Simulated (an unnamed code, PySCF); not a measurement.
C4H5 at 4 levels of theory: results, times and hardware

C4H5 (SMILES [CH2]C=C=C) has 9 atoms, and is taken here as neutral and with spin multiplicity 2. A run at the CCSD(T)/def2-SVP level (81 basis functions) needed 33 s in the unnamed code, on 1 thread of an Intel Xeon at 2.5 GHz (Skylake/Cascade Lake).

Neighbour distances: C–C 1.30 to 1.40 Å, C–H 1.08 to 1.09 Å. Single points, run with the unnamed code. Settings: unrestricted. Each run used 1 thread of an Intel Xeon at 2.5 GHz (Skylake/Cascade Lake).

Method   Basis                       Energy (hartree)  Correlation energy (hartree)  Wall time  Notes
MP2      def2-TZVPP (194 functions)  −154.94249        −0.58938                      22 s       4 frozen orbitals
CCSD(T)  def2-SVP (81 functions)     −154.74226        −0.56009                      33 s       4 frozen orbitals

No cost ratio is given, since the runs differ in settings. ⟨S²⟩ of the unrestricted determinant reaches 1.08, against 0.75 for a pure spin state.

Another geometry was used too. Neighbour distances: C–C 1.34 to 1.41 Å, C–H 1.09 to 1.12 Å. Single point, run with PySCF 2.14.0 (with in-house routines). Settings: ma-def2-TZVP (170 functions); unrestricted; density fitting. PBE0-D3(BJ) result: energy −155.16948 hartree, dipole 0.96 D.

Another geometry was used too. Neighbour distances: C–C 1.29 to 1.37 Å, C–H 1.07 to 1.09 Å. Single point, computed with the unnamed code. Settings: def2-SVP (81 functions); unrestricted; no search from other starts. r²SCAN-D4 took 5.4 s on 1 thread of an Intel Xeon at 2.5 GHz (Skylake/Cascade Lake). Result: energy −155.11171 hartree.

The CCSD(T)/def2-SVP run was launched with:
    dft run input.yaml --threads 1 --pin off --max-ram 2610MiB --events-out events.jsonl --progress --plain --runs-dir runs

Each time is the wall time of a single run on a host shared with other jobs, which makes it rough. The times of the unnamed code are those of a development build of December 2026. Unless noted, its times include a search for a lower state from other starts. The results hold for the settings shown, and need not be converged.
